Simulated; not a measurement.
# OsCo3: results and run times by method

The system is a crystal of composition OsCo3. A relaxation of cell and atoms at the r²SCAN level (4 atoms, 6×6×6 k mesh) needed 2.3 min, on 1 thread of a virtual AMD Turin (Zen 5). Every run below took under ten minutes.

Starting cell: 4 atoms, space group I4/mmm, edges of 4.371 Å, angles of 131.7°, 131.7° and 70.7°, 11.40 Å³ per atom. Relaxations of cell and atoms, run with an electronic-structure code. Further output: populations. Settings: spin-polarised.

| Method | Basis | k mesh | Relaxed volume (Å³/atom) | Gap (eV) | Net moment (μB) | Wall time | Hardware |
| --- | --- | --- | --- | --- | --- | --- | --- |
| PBE | PAW, 420 eV | 18×18×18 | 11.41 | none | 2.11 | 9.2 min | 1 thread, Arm Neoverse V2 |
| r²SCAN | PAW, 500 eV | 6×6×6 | 11.91 | none | 6.59 | 2.3 min | 1 thread, virtual AMD Turin (Zen 5) |

No ratio is drawn from the two times, since the runs differ in hardware and settings.

The r²SCAN run was launched with `dft run input.yaml --threads 1 --pin off --max-ram 3072MiB --backend cpu --events-out ev --progress --plain --runs-dir out`.

Times are wall-clock times, each measured once on a shared host, where other jobs can slow it. The program was a development build of December 2026, and later builds may differ in speed. With spin, its times can include a search for a lower state. Some runs may not have reached the lowest state. The results hold for the settings shown, and need not be converged.
